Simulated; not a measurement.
# TiN2 at 10 levels of theory: results, times and hardware

TiN2 has 3 atoms, and is taken here with a charge of +1 and with spin multiplicity 4, which need not be its ground state. A run at the CCSDT(Q)/def2-SVP level (59 basis functions) took 2.4 min, on 1 thread of an Arm Neoverse V2. Every run below took under five minutes.

Neighbour distances: Ti–N 1.99 Å, N–N 1.12 Å. Single points, computed with an electronic-structure code. Settings: unrestricted.

| Method | Basis | Energy (hartree) | Correlation energy (hartree) | Wall time | Hardware | Notes |
| --- | --- | --- | --- | --- | --- | --- |
| PBE | def2-SVP (59 functions) | −958.13252 | – | 27 s | 1 thread, Arm Neoverse V2 |  |
| r²SCAN | def2-SVP (59 functions) | −958.39344 | – | 52 s | 1 thread, Arm Neoverse V2 |  |
| HF | def2-SVP (59 functions) | −956.92183 | – | 6.0 s | 1 thread, Arm Neoverse V2 |  |
| B3LYP | def2-SVP (59 functions) | −958.48982 | – | 5.5 s | 1 thread, Arm Neoverse V2 |  |
| HSE06 | def2-SVP (59 functions) | −958.14312 | – | 18 s | 1 thread, Arm Neoverse V2 |  |
| ωB97M-V | def2-SVP (59 functions) | −958.39378 | – | 28 s | 1 thread, Arm Neoverse V2 |  |
| B2PLYP | def2-SVP (59 functions) | −958.12861 | – | 12 s | 1 thread, Arm Neoverse V2 | 11 frozen orbitals |
| RPA@PBE | def2-SVP (59 functions) | −957.42796 | −0.55616 | 19 s | 1 thread, Arm Neoverse V2 | 11 frozen orbitals |
| CCSD(T) | def2-SVP (59 functions) | −957.27722 | −0.36007 | 53 s | 1 thread, Arm Neoverse V2 | 11 frozen orbitals |
| CCSD(T) | def2-TZVPP (126 functions) | −957.59851 | −0.43617 | 58 s | 1 × NVIDIA H100 + 2 threads, AMD EPYC 7R13 (Zen 3) | 11 frozen orbitals; also forces |
| CCSDT(Q) | def2-SVP (59 functions) | −957.28024 | −0.36309 | 2.4 min | 1 thread, Arm Neoverse V2 | 11 frozen orbitals |

No ratio to PBE/def2-SVP is drawn for the higher levels, because of different hardware or settings or searches for a lower state. Some correlated runs don't start from the lowest Hartree–Fock determinant. ⟨S²⟩ of the unrestricted determinant reaches 3.92, against 3.75 for a pure spin state. CCSDT(Q)/def2-SVP lies 3.02 millihartree below CCSD(T)/def2-SVP.

The CCSDT(Q)/def2-SVP run was launched with `dft run in.yaml --threads 1 --pin off --events-out ev --progress --plain --max-ram 2393MiB`.

Times are wall-clock times, each measured once on a host shared with other jobs, which makes it rough. Other jobs may have used the GPU too. The program was a development build of December 2026, and later builds may differ in speed. Unless noted, its times include a search for a lower state from other starts. The results hold for the settings shown, and need not be converged.
